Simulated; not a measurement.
# What PBE and CCSD(T) cost for CH5AlBN

CH5AlBN has 9 atoms, and is taken here as neutral and with spin multiplicity 1. A run at the CCSD(T)/def2-TZVPP level (205 basis functions) took 67 s, on 2 threads of an Arm Neoverse V2. Every run below took under five minutes.

Neighbour distances include: Al–N 1.77 Å, Al–B 2.08 Å, C–N 1.45 Å, N–H 1.01 Å. Single points, computed with an electronic-structure code. Settings: def2-TZVPP (205 functions). Each run used 2 threads of an Arm Neoverse V2.

| Method | Energy (hartree) | Correlation energy (hartree) | HOMO–LUMO gap (eV) | Wall time | Notes |
| --- | --- | --- | --- | --- | --- |
| PBE-D4 | −362.78967 | – | – | 2.3 s |  |
| r²SCAN-D4 | −362.98142 | – | – | 4.4 s |  |
| B3LYP-D4 | −363.12980 | – | – | 2.1 s |  |
| PBE0-D4 | −362.82131 | – | 2.40 | 2.3 s |  |
| ωB97M-V | −363.00404 | – | – | 8.5 s |  |
| CCSD(T) | −362.38869 | −0.62193 | – | 67 s | 8 frozen orbitals |

With matching settings and hardware, r²SCAN-D4 took about 2.0 times as long as PBE-D4, ωB97M-V about 3.8 times and CCSD(T) about 29 times.

The CCSD(T) run was launched with `dft run in.yaml --threads 2 --pin off --events-out ev --progress --plain --max-ram 4352MiB`.

Each time is the wall time of a single run on a host shared with other jobs, which makes it rough. The program was a development build of December 2026, and later builds may differ in speed. Unless noted, its times include a search for a lower state from other starts. Results belong to these settings; their convergence is not shown here.
